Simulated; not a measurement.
C4H3NO2: results and run times by method

C4H3NO2 (SMILES O=c1ccocn1) has 10 atoms, and is taken here as neutral and with spin multiplicity 1. A run at the CCSD(T)/def2-SVP level (113 basis functions) needed 20 s, on 2 threads of an Intel Xeon at 2.7 GHz.

Neighbour distances: C–O 1.21 to 1.35 Å, C–N 1.27 to 1.42 Å, C–C 1.34 to 1.47 Å, C–H 1.09 to 1.10 Å. Single points, run with an electronic-structure code. Hardware for each run: 2 threads of an Intel Xeon at 2.7 GHz.

Method   Basis                       Energy (hartree)  Correlation energy (hartree)  Wall time  Notes
MP2      def2-TZVPP (259 functions)  −358.77069        −1.26007                      13 s       7 frozen orbitals
CCSD(T)  def2-SVP (113 functions)    −358.17802        −1.08736                      20 s       7 frozen orbitals

No ratio is drawn from the two times, since the runs differ in settings.

Another geometry was used too. Neighbour distances: C–O 1.20 to 1.35 Å, C–N 1.26 to 1.41 Å, C–C 1.34 to 1.47 Å, C–H 1.08 Å. Single point, computed with an electronic-structure code. Settings: def2-SVP (113 functions); no search from other starts. r²SCAN-D4 took 2.0 s on 2 threads of an Intel Xeon at 2.7 GHz. Result: energy −358.94357 hartree.

The CCSD(T)/def2-SVP run was launched with:
    dft run input.yaml --threads 2 --pin off --max-ram 4350MiB --events-out events.jsonl --progress --plain --runs-dir runs

Each time is the wall time of a single run on a host shared with other jobs, which makes it rough. The times of the program are those of a development build of December 2026. Unless noted, its times include a search for a lower state from other starts. Results belong to these settings; their convergence is not shown here.
